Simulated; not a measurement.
# How long does r²SCAN take for GaSi2H7O?

GaSi2H7O has 11 atoms, and is taken here as neutral and with spin multiplicity 1. A run at the r²SCAN-D4/def2-SVP level (117 basis functions) needed 1.0 s, on 2 threads of an Intel Xeon 6975P-C (Granite Rapids). Every run below took under ten seconds.

Neighbour distances: Si–Si 2.31 Å, Si–O 1.65 Å, Si–H 1.47 Å, O–H 0.98 Å. No bond of normal length joins Ga, Si2H6O and H, which come within 1.65 Å. Single points, run with an electronic-structure code. Hardware for each run: 2 threads of an Intel Xeon 6975P-C (Granite Rapids).

| Method | Basis | Energy (hartree) | HOMO–LUMO gap (eV) | Wall time | Notes |
| --- | --- | --- | --- | --- | --- |
| r²SCAN-D4 | def2-SVP (117 functions) | −2582.65493 | 3.07 | 1.0 s | no search from other starts |
| HF | STO-3G (48 functions) | −2549.86681 | – | 0.88 s |  |

No cost ratio is given, since the runs differ in settings.

The r²SCAN-D4/def2-SVP run was launched with `dft run input.yaml --threads 2 --pin off --max-ram 4350MiB --events-out events.jsonl --progress --plain --runs-dir runs`.

Each time is the wall time of a single run on a host shared with other jobs, which makes it rough. The program was a development build of December 2026, and later builds may differ in speed. Unless noted, its times include a search for a lower state from other starts. The results hold for the settings shown, and need not be converged.
